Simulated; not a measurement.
# What HF and r²SCAN cost for C5H7ClSi

C5H7ClSi (SMILES C[SiH]1C=CC(Cl)=C1) has 14 atoms, and is taken here as neutral and with spin multiplicity 1. A run at the r²SCAN-D4/def2-SVP level (141 basis functions) finished in 3.3 s, on 2 threads of an Intel Xeon Platinum 8259CL (Cascade Lake). Every run below took under ten seconds.

Neighbour distances include: C–Cl 1.73 Å, Si–C 1.89 to 1.90 Å, C–C 1.34 to 1.46 Å, Si–H 1.47 Å. Single points, computed with an electronic-structure code. Each one ran with 2 threads of an Intel Xeon Platinum 8259CL (Cascade Lake).
- r²SCAN-D4 (def2-SVP, 141 functions; no search from other starts): 3.3 s; energy −943.86428 hartree, HOMO–LUMO gap 3.49 eV
- HF (STO-3G, 50 functions): 0.52 s; energy −931.26436 hartree

No ratio is drawn from the two times, since the runs differ in settings.

The r²SCAN-D4/def2-SVP run was launched with `dft run input.yaml --threads 2 --pin off --max-ram 5220MiB --events-out events.jsonl --progress --plain --runs-dir runs`.

Times are wall-clock times, each measured once on a shared host, where other jobs can slow it. The program was a development build of December 2026, and later builds may differ in speed. Unless noted, its times include a search for a lower state from other starts. The results hold for the settings shown, and need not be converged.
